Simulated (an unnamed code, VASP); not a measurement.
# The cost of calculations on CsPSe3

The system is a crystal of composition CsPSe3. A relaxation of cell and atoms at the r²SCAN+rVV10 level (10 atoms, 6×6×6 k mesh) finished in 1.9 min in the unnamed code, on 4 threads of an Arm Neoverse V1.

Starting cell: 10 atoms, space group Pm-3m, edges of 7.101 Å, angles of 120°, 120° and 89.9°, 25.30 Å³ per atom. Relaxation of cell and atoms, run with the unnamed code. Further output: fields on a grid. Settings: plane waves to 500 eV with PAW; a 6×6×6 k mesh; no spin polarisation. r²SCAN+rVV10 took 1.9 min on 4 threads of an Arm Neoverse V1. Result: relaxed volume 26.00 Å³/atom, no gap.

The cell is the same as at the start above. Single point with forces, stress and fields on a grid, run with VASP 6.6.1. Settings: plane waves to 500 eV with PAW (Cs_sv, P, Se); a 4×4×4 k mesh; no spin polarisation; PBEsol. Result: no gap, pressure 0.1 GPa.

The r²SCAN+rVV10 run was launched with `dft run input.yaml --threads 4 --pin off --max-ram 4608MiB --backend cpu --events-out ev --progress --plain --runs-dir out`.

Times are wall-clock times, each measured once on a shared host, where other jobs can slow it. The unnamed code was a development build of December 2026, and later builds may differ in speed. The results hold for the settings shown, and need not be converged.
